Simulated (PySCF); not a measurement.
# C5H9N3Si at 2 levels of theory: results, times and hardware

C5H9N3Si (SMILES [SiH3]n1nncc1C1CC1) has 18 atoms, and is taken here as neutral and with spin multiplicity 1. An NMR calculation at the PBE0/pcSseg-1 level (205 basis functions) took 75 s in PySCF, on 1 thread of an Arm Neoverse N1. Every run below took under five minutes.

Neighbour distances include: Si–N 1.79 Å, N–N 1.28 to 1.35 Å, C–N 1.36 to 1.37 Å, C–C 1.38 to 1.51 Å. TDDFT calculation with polarisability, computed with PySCF 2.14.0 (with in-house routines). Settings: def2-SVPD (256 functions); density fitting; continuum solvent, methanol. CAM-B3LYP (6 singlets) took 2.0 min on 1 thread of an Arm Neoverse N1. Result: lowest singlet excitation 5.74 eV, HOMO–LUMO gap 9.27 eV.

The geometry is the same as above. NMR calculation with field gradients and fields on a grid, run with PySCF 2.14.0 (with in-house routines). Settings: pcSseg-1 (205 functions); density fitting. PBE0 took 75 s on 1 thread of an Arm Neoverse N1. Result: mean C shielding 122.9 ppm, mean H shielding 28.14 ppm, HOMO–LUMO gap 6.95 eV.

Each time is the wall time of a single run on a shared host, where other jobs can slow it. Results belong to these settings; their convergence is not shown here.
